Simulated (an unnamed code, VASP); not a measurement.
# The cost of calculations on AlSi15C16

The system is a supercell of composition AlSi15C16 with a charge of −1 per cell. A run at the HSE06 level (32 atoms, 1×1×1 shifted k mesh) took 5.3 min in VASP, with 1 MPI rank on an Intel Xeon Platinum 8259CL (Cascade Lake).

Cell: 32 atoms, edges of 6.188, 6.188 and 10.129 Å, angles of 90°, 90° and 120°, 10.50 Å³ per atom. Single points with forces, stress and fields on a grid, run with VASP 6.6.1. Settings: plane waves to 520 eV with PAW (Al, C, Si); no spin polarisation.

| Method | k mesh | Largest force (eV/Å) | Wall time | Hardware | Notes |
| --- | --- | --- | --- | --- | --- |
| PBE | 1×1×1 | 1.294 | 63 s | 1 MPI rank, Intel Xeon Platinum 8481C (Sapphire Rapids) |  |
| HSE06 | 1×1×1 shifted | 0.090 | 5.3 min | 1 MPI rank, Intel Xeon Platinum 8259CL (Cascade Lake) | PRECFOCK = Fast; symmetry off |

No cost ratio is given, since the runs differ in hardware and settings. The time of HSE06 includes a first step with PBE, which took 88 s.

The cell is the same as above. Single points with forces, run with the unnamed code. Settings: a 1×1×1 shifted k mesh; no spin polarisation. Each one ran with 8 threads of an Arm Neoverse V2.

| Method | Basis | Gap (eV) | Largest force (eV/Å) |
| --- | --- | --- | --- |
| PBE | PAW (an earlier set), 550 eV | 3.95 | 0.038 |
| r²SCAN | PAW (an earlier set), 500 eV | 4.41 | 0.070 |

Each step of the HSE06 run was launched with `mpirun -np 1 vasp_std > vasp.out`.

Times are wall-clock times, each measured once on a shared host, where other jobs can slow it. The unnamed code was a development build of December 2026. Gaps lie between the cell's highest filled and lowest empty level on the k mesh. The 1×1×1 mesh is coarse, and a denser one would cost more. The results hold for the settings shown, and need not be converged.
